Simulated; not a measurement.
What PBE and r²SCAN cost for In30GeO48

The system is a supercell of composition In30GeO48. A run at the r²SCAN level (79 atoms, 1×1×1 k mesh) needed 48 s, on 8 threads of an Arm Neoverse V2.

Cell: 79 atoms, edges of 10.289 Å, angles of 90°, 13.79 Å³ per atom. Single points with forces, computed with an electronic-structure code. Settings: a 1×1×1 k mesh; spin-polarised; total moment held. Each run used 8 threads of an Arm Neoverse V2.

Method  Basis                         Gap (eV)  Largest force (eV/Å)  Net moment (μB)  Wall time  Notes
PBE     PAW (an earlier set), 420 eV  0.09      0.012                 2.00             13 s       started from an earlier run
r²SCAN  PAW (an earlier set), 500 eV  0.10      0.257                 2.00             48 s

No cost ratio is given, since the runs differ in settings.

The r²SCAN run was launched with:
    dft run input.yaml --threads 8 --pin off --max-ram 19783MiB --backend cpu --events-out ev --progress --plain --runs-dir out

Times are wall-clock times, each measured once on a host shared with other jobs, which makes it rough. The program was a development build of December 2026, and later builds may differ in speed. With spin, its times can include a search for a lower state. Gaps lie between the cell's highest filled and lowest empty level on the k mesh. The results hold for the settings shown, and need not be converged.
